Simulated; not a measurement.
# What HF and r²SCAN cost for Sn2SiH2ClF

Sn2SiH2ClF (SMILES F[SiH]=[SnH][Sn][Cl]) has 7 atoms, and is taken here as neutral and with spin multiplicity 1. A run at the r²SCAN-D4/def2-SVP level (112 basis functions) finished in 1.3 s, on 2 threads of an Intel Xeon 6975P-C (Granite Rapids). Every run below took under ten seconds.

Neighbour distances include: Sn–Sn 2.91 Å, Sn–Cl 2.35 Å, Sn–Si 2.47 Å, Si–F 1.62 Å. Single points, computed with an electronic-structure code. Hardware for each run: 2 threads of an Intel Xeon 6975P-C (Granite Rapids).

| Method | Basis | Energy (hartree) | HOMO–LUMO gap (eV) | Wall time | Notes |
| --- | --- | --- | --- | --- | --- |
| r²SCAN-D4 | def2-SVP (112 functions) | −1279.15605 | 1.71 | 1.3 s | no search from other starts; core potential |
| HF | STO-3G (79 functions) | −12765.97087 | – | 0.76 s |  |

No ratio is drawn from the two times, since the runs differ in settings.

The r²SCAN-D4/def2-SVP run was launched with `dft run input.yaml --threads 2 --pin off --max-ram 4350MiB --events-out events.jsonl --progress --plain --runs-dir runs`.

Each time is the wall time of a single run on a shared host, where other jobs can slow it. The times of the program are those of a development build of December 2026. Unless noted, its times include a search for a lower state from other starts. The results hold for the settings shown, and need not be converged.
